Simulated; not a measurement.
# Timings for Rb4LiSe4O14: PBE and r²SCAN

The system is a periodic cell of composition Rb4LiSe4O14. A run at the r²SCAN level (23 atoms, 5×5×5 k mesh) finished in 11 min, on 2 threads of an Arm Neoverse V1.

Cell: 23 atoms, space group C2, edges of 8.520, 8.520 and 7.626 Å, angles of 97.8°, 97.8° and 57.8°, 20.11 Å³ per atom. Single points with forces, stress, populations and field gradients, run with an electronic-structure code. Settings: no spin polarisation. Each one ran with 2 threads of an Arm Neoverse V1.
- PBE (plane waves to 420 eV with PAW; 4×4×4 mesh; also fields on a grid): 3.7 min; no gap, pressure −0.6 GPa, largest force 0.318 eV/Å
- r²SCAN (plane waves to 500 eV with PAW; 5×5×5 mesh): 11 min; no gap, pressure −3.8 GPa, largest force 1.142 eV/Å

No ratio is drawn from the two times, since the runs differ in settings.

The r²SCAN run was launched with `dft run input.yaml --threads 2 --pin off --max-ram 5120MiB --backend cpu --events-out ev --progress --plain --runs-dir out`.

Each time is the wall time of a single run on a host shared with other jobs, which makes it rough. The times of the program are those of a development build of December 2026. Results belong to these settings; their convergence is not shown here.
